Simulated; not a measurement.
# CHSi2: results and run times by method

CHSi2 (SMILES [Si+]#C[SiH]) has 4 atoms, and is taken here with a charge of +1 and with spin multiplicity 1. A run at the CCSD(T)/def2-TZVPP level (129 basis functions) finished in 7.5 s, on 1 thread of an Intel Xeon 6975P-C (Granite Rapids).

Neighbour distances: Si–C 1.63 to 1.73 Å, Si–H 1.48 Å. Single points, run with an electronic-structure code. Each run used 1 thread of an Intel Xeon 6975P-C (Granite Rapids).

| Method | Basis | Energy (hartree) | Correlation energy (hartree) | HOMO–LUMO gap (eV) | Wall time | Notes |
| --- | --- | --- | --- | --- | --- | --- |
| PBE0 | def2-TZVPD (132 functions) | −616.98942 | – | 4.74 | 2.8 s | also forces |
| CCSD(T) | def2-TZVPP (129 functions) | −616.30892 | −0.37728 | – | 7.5 s | 11 frozen orbitals |

No cost ratio is given, since the runs differ in settings.

Another geometry was used too. Neighbour distances: Si–C 1.71 to 1.79 Å, Si–H 1.45 Å. Single point, computed with an electronic-structure code. Settings: def2-SVP (55 functions); no search from other starts. r²SCAN-D4 took 0.73 s on 1 thread of an Intel Xeon 6975P-C (Granite Rapids). Result: energy −616.95950 hartree, HOMO–LUMO gap 3.03 eV.

The CCSD(T)/def2-TZVPP run was launched with `dft run input.yaml --threads 1 --pin off --max-ram 2610MiB --events-out events.jsonl --progress --plain --runs-dir runs`.

Each time is the wall time of a single run on a host shared with other jobs, which makes it rough. The times of the program are those of a development build of December 2026. Unless noted, its times include a search for a lower state from other starts. The results hold for the settings shown, and need not be converged.
